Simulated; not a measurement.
TiO: results and run times by method

The system is a crystal of composition TiO. A run at the HSE06 level (10 atoms, 6×6×4 k mesh) needed 55 s, on 8 threads of an Intel Xeon 6975P-C (Granite Rapids). Every run below took under five minutes.

Cell: 10 atoms, space group C2/m, edges of 5.044, 5.044 and 5.760 Å, angles of 105.8°, 105.8° and 48.2°, 10.44 Å³ per atom. Single points with forces and stress, computed with an electronic-structure code. Settings: no spin polarisation.

Method  Basis                         k mesh    Gap (eV)  Pressure (GPa)  Largest force (eV/Å)  Wall time  Hardware
PBEsol  PAW (an earlier set), 420 eV  14×14×10  none      0.0             0.006                 35 s       4 threads, Intel Xeon 6975P-C (Granite Rapids)
r²SCAN  PAW (an earlier set), 500 eV  10×10×6   none      4.6             0.489                 23 s       4 threads, Intel Xeon 6975P-C (Granite Rapids)
HSE06   PAW (an earlier set), 420 eV  6×6×4     none      1.3             0.856                 55 s       8 threads, Intel Xeon 6975P-C (Granite Rapids)

No ratio to PBEsol is drawn for r²SCAN or HSE06, since the runs differ in hardware or settings.

Starting cell: 10 atoms, space group C2/m, edges of 5.098, 5.098 and 5.848 Å, angles of 105.9°, 105.9° and 47.8°, 10.75 Å³ per atom. Relaxations of cell and atoms, computed with an electronic-structure code. Settings: a 10×10×6 k mesh; no spin polarisation.

Method      Basis                         Relaxed volume (Å³/atom)  Gap (eV)  Wall time  Hardware                                                Notes
PBE-D3(BJ)  PAW (an earlier set), 420 eV  10.52                     none      2.1 min    4 threads, Intel Xeon 6975P-C (Granite Rapids)          also fields on a grid
r²SCAN      PAW (an earlier set), 500 eV  10.69                     none      3.3 min    4 threads, Intel Xeon Platinum 8488C (Sapphire Rapids)

No cost ratio is given, since the runs differ in hardware and settings.

The HSE06 run was launched with:
    dft run input.yaml --threads 8 --pin off --max-ram 22528MiB --backend cpu --events-out ev --progress --plain --runs-dir out

Each time is the wall time of a single run on a shared host, where other jobs can slow it. The program was a development build of December 2026, and later builds may differ in speed. Results belong to these settings; their convergence is not shown here.
